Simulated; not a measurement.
# C2H5BrClGa: results and run times by method

C2H5BrClGa has 10 atoms, and is taken here as neutral and with spin multiplicity 1. A run at the r²SCAN-D4/def2-SVP level (135 basis functions) needed 13 s, on 2 threads of an Intel Xeon at 2.5 GHz (Skylake/Cascade Lake). Every run below took under a minute.

Neighbour distances include: Ga–Br 2.66 Å, Ga–Cl 2.41 Å, C–Br 2.01 Å, Ga–C 2.00 to 2.01 Å. Single points, run with an electronic-structure code. Hardware for each run: 2 threads of an Intel Xeon at 2.5 GHz (Skylake/Cascade Lake).
- r²SCAN-D4 (def2-SVP, 135 functions; no search from other starts): 13 s; energy −5037.55353 hartree, HOMO–LUMO gap 5.46 eV
- HF (STO-3G, 60 functions): 4.8 s; energy −4977.84236 hartree

No cost ratio is given, since the runs differ in settings. A busy host probably lengthened the run of HF/STO-3G.

The r²SCAN-D4/def2-SVP run was launched with `dft run input.yaml --threads 2 --pin off --max-ram 5220MiB --events-out events.jsonl --progress --plain --runs-dir runs`.

Each time is the wall time of a single run on a shared host, where other jobs can slow it. The times of the program are those of a development build of December 2026. Unless noted, its times include a search for a lower state from other starts. The results hold for the settings shown, and need not be converged.
